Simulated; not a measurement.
# The cost of calculations on C4H11BNP

C4H11BNP (SMILES PBN1CCCC1) has 18 atoms, and is taken here as neutral and with spin multiplicity 3, which need not be its ground state. A run at the CCSD(T)/def2-SVP level (157 basis functions) took 3.8 min, on 4 threads of an Arm Neoverse V1.

Neighbour distances include: B–P 1.95 Å, C–N 1.46 to 1.47 Å, C–C 1.53 to 1.54 Å, B–N 1.46 Å. Single points, run with an electronic-structure code. Settings: unrestricted. Each run used 4 threads of an Arm Neoverse V1.
- MP2 (def2-TZVPP, 382 functions; 11 frozen orbitals): 34 s; energy −578.86429 hartree, correlation energy −1.11712 hartree
- CCSD(T) (def2-SVP, 157 functions; 11 frozen orbitals): 3.8 min; energy −578.41531 hartree, correlation energy −1.04376 hartree

No cost ratio is given, since the runs differ in settings.

The CCSD(T)/def2-SVP run was launched with `dft run input.yaml --threads 4 --pin off --max-ram 7830MiB --events-out events.jsonl --progress --plain --runs-dir runs`.

Times are wall-clock times, each measured once on a host shared with other jobs, which makes it rough. The times of the program are those of a development build of December 2026. Unless noted, its times include a search for a lower state from other starts. Results belong to these settings; their convergence is not shown here.
